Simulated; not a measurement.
# C2H8GeOSi at 3 levels of theory: results, times and hardware

C2H8GeOSi (SMILES [CH3][GeH]([SiH3])[CH]=O) has 13 atoms, and is taken here as neutral and with spin multiplicity 1. A run at the CCSD(T)/def2-SVP level (132 basis functions) finished in 59 s, on 2 threads of an Arm Neoverse N1. Every run below took under a minute.

Neighbour distances include: Ge–Si 2.40 Å, Ge–C 1.97 to 2.03 Å, C–O 1.21 Å, Ge–H 1.56 Å. Single points, computed with an electronic-structure code. Each one ran with 2 threads of an Arm Neoverse N1.

| Method | Basis | Energy (hartree) | Correlation energy (hartree) | Wall time | Notes |
| --- | --- | --- | --- | --- | --- |
| MP2 | def2-TZVPP (295 functions) | −2520.55959 | −0.95459 | 22 s | 17 frozen orbitals |
| CCSD(T) | def2-SVP (132 functions) | −2519.92709 | −0.87036 | 59 s | 17 frozen orbitals |

No cost ratio is given, since the runs differ in settings.

Another geometry was used too. Neighbour distances include: Ge–Si 2.36 Å, Ge–C 1.99 to 2.00 Å, C–O 1.20 Å, Ge–H 1.52 Å. Single point, computed with an electronic-structure code. Settings: def2-SVP (132 functions); no search from other starts. r²SCAN-D4 took 5.4 s on 2 threads of an Arm Neoverse N1. Result: energy −2522.12979 hartree, HOMO–LUMO gap 3.34 eV.

The CCSD(T)/def2-SVP run was launched with `dft run input.yaml --threads 2 --pin off --max-ram 5220MiB --events-out events.jsonl --progress --plain --runs-dir runs`.

Times are wall-clock times, each measured once on a host shared with other jobs, which makes it rough. The program was a development build of December 2026, and later builds may differ in speed. Unless noted, its times include a search for a lower state from other starts. The results hold for the settings shown, and need not be converged.
